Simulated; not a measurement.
The cost of calculations on SiNH4O2Cl

SiNH4O2Cl (SMILES N[Si](O)(O)Cl) has 9 atoms, and is taken here as neutral and with spin multiplicity 1. A run at the CCSD(T)/def2-SVP level (98 basis functions) took 6.6 s, on 2 threads of an Arm Neoverse V1. Every run below took under five minutes.

Neighbour distances include: Si–Cl 2.07 Å, Si–O 1.64 to 1.65 Å, Si–N 1.70 Å, O–H 0.96 Å. Single points, computed with an electronic-structure code. Each one ran with 2 threads of an Arm Neoverse V1.

Method   Basis                       Energy (hartree)  Correlation energy (hartree)  HOMO–LUMO gap (eV)  Dipole (D)  Wall time  Notes
PBE0     def2-TZVPD (242 functions)  −957.12808        –                             7.79                1.49        9.6 s      also forces
MP2      def2-TZVPP (233 functions)  −956.27029        −0.99908                      –                   –           5.1 s      13 frozen orbitals
CCSD(T)  def2-SVP (98 functions)     −955.54855        −0.81657                      –                   –           6.6 s      13 frozen orbitals

No ratio to PBE0/def2-TZVPD is drawn for MP2/def2-TZVPP or CCSD(T)/def2-SVP, since the runs differ in settings.

Neighbour distances at the start include: Si–Cl 2.11 Å, Si–O 1.65 Å, Si–N 1.70 Å, O–H 0.97 Å. Geometry optimisation, run with an electronic-structure code. Settings: def2-SVP (98 functions). r²SCAN-D4 took 92 s on 2 threads of an AMD EPYC 7571. Result: energy −956.93379 hartree, dipole 1.65 D.

The CCSD(T)/def2-SVP run was launched with:
    dft run input.yaml --threads 2 --pin off --max-ram 4350MiB --events-out events.jsonl --progress --plain --runs-dir runs

Times are wall-clock times, each measured once on a shared host, where other jobs can slow it. The times of the program are those of a development build of December 2026. Unless noted, its times include a search for a lower state from other starts. The results hold for the settings shown, and need not be converged.
